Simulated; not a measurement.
# CH4BOSi: results and run times by method

CH4BOSi has 8 atoms, and is taken here as neutral and with spin multiplicity 2. A run at the CCSD(T)/def2-SVP level (80 basis functions) needed 24 s, on 1 thread of an Arm Neoverse V1.

Neighbour distances include: Si–C 1.95 Å, B–Si 1.98 Å, C–O 1.21 Å, Si–H 1.49 to 1.50 Å. Single points, run with an electronic-structure code. Settings: def2-SVP (80 functions); unrestricted. Each one ran with 1 thread of an Arm Neoverse V1.

| Method | Energy (hartree) | Correlation energy (hartree) | Wall time | Notes |
| --- | --- | --- | --- | --- |
| PBE | −429.41518 | – | 6.3 s |  |
| r²SCAN | −429.63344 | – | 14 s |  |
| HF | −428.35831 | – | 6.3 s |  |
| B3LYP | −429.76577 | – | 7.5 s |  |
| ωB97M-V | −429.65151 | – | 32 s |  |
| MP2 | −428.81936 | −0.46104 | 4.2 s | 8 frozen orbitals |
| CCSD(T) | −428.88155 | −0.52324 | 24 s | 8 frozen orbitals |

No ratio to PBE is drawn for the higher levels, because of different settings or searches for a lower state. MP2 gives 88 % of the correlation energy of CCSD(T).

The CCSD(T) run was launched with `dft run molecule.yaml --threads 1 --pin off --max-ram 3480MiB --events-out events.jsonl --progress --plain --runs-dir runs`.

Each time is the wall time of a single run on a host shared with other jobs, which makes it rough. The times of the program are those of a development build of December 2026. Unless noted, its times include a search for a lower state from other starts. The results hold for the settings shown, and need not be converged.
